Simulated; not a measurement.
# What LDA and CCSD(T) cost for CH7NSSn

CH7NSSn (SMILES C[S][SnH2][NH2]) has 11 atoms, and is taken here as neutral and with spin multiplicity 1. A run at the CCSD(T)/def2-TZVPP level (252 basis functions) needed 3.9 min, on 4 threads of an Arm Neoverse V1.

Neighbour distances include: Sn–S 2.40 Å, Sn–N 2.03 Å, C–S 1.82 Å, Sn–H 1.70 to 1.71 Å. Single points, run with an electronic-structure code. Each run used 4 threads of an Arm Neoverse V1.

| Method | Basis | Energy (hartree) | Correlation energy (hartree) | HOMO–LUMO gap (eV) | Dipole (D) | Wall time | Notes |
| --- | --- | --- | --- | --- | --- | --- | --- |
| LDA | def2-TZVPP (252 functions) | −707.05966 | – | 4.15 | – | 1.4 s | core potential |
| revPBE-D4 | def2-TZVPP (252 functions) | −709.59736 | – | 4.32 | – | 2.3 s | core potential |
| B97M-V | def2-TZVPP (252 functions) | −709.52571 | – | 4.84 | – | 11 s | core potential |
| r²SCAN-D4 | def2-TZVPP (252 functions) | −709.62900 | – | 4.83 | 1.73 | 5.5 s | core potential; also forces |
| HF | STO-3G (53 functions) | −6451.73966 | – | – | – | 0.55 s |  |
| CAM-B3LYP-D4 | def2-TZVPP (252 functions) | −709.58127 | – | 8.57 | – | 3.9 s | core potential |
| HSE06-D4 | def2-TZVPP (252 functions) | −709.37356 | – | 5.60 | – | 3.7 s | core potential |
| PBE0-D4 | def2-TZVPP (252 functions) | −709.38884 | – | 6.36 | – | 3.4 s | core potential |
| B2PLYP | def2-TZVPP (252 functions) | −709.20719 | – | – | – | 6.5 s | 11 frozen orbitals; core potential |
| MP2 | def2-QZVPP (476 functions) | −708.52243 | −1.16294 | – | – | 22 s | 11 frozen orbitals; core potential |
| RPA@PBE | def2-TZVPP (252 functions) | −708.72792 | −1.44434 | – | – | 7.0 s | 11 frozen orbitals; core potential |
| CCSD(T) | def2-TZVPP (252 functions) | −708.32097 | −0.97978 | – | – | 3.9 min | 11 frozen orbitals; core potential |

At the same numerical settings on the same kind of machine, B2PLYP/def2-TZVPP took about 4.8 times as long as LDA/def2-TZVPP, RPA@PBE/def2-TZVPP about 5.2 times and CCSD(T)/def2-TZVPP about 170 times. No ratio to LDA/def2-TZVPP is drawn for r²SCAN-D4/def2-TZVPP or MP2/def2-QZVPP, since the runs differ in settings.

The CCSD(T)/def2-TZVPP run was launched with `dft run in.yaml --threads 4 --pin off --events-out ev --progress --plain --max-ram 10444MiB`.

Each time is the wall time of a single run on a host shared with other jobs, which makes it rough. The times of the program are those of a development build of December 2026. Unless noted, its times include a search for a lower state from other starts. Results belong to these settings; their convergence is not shown here.
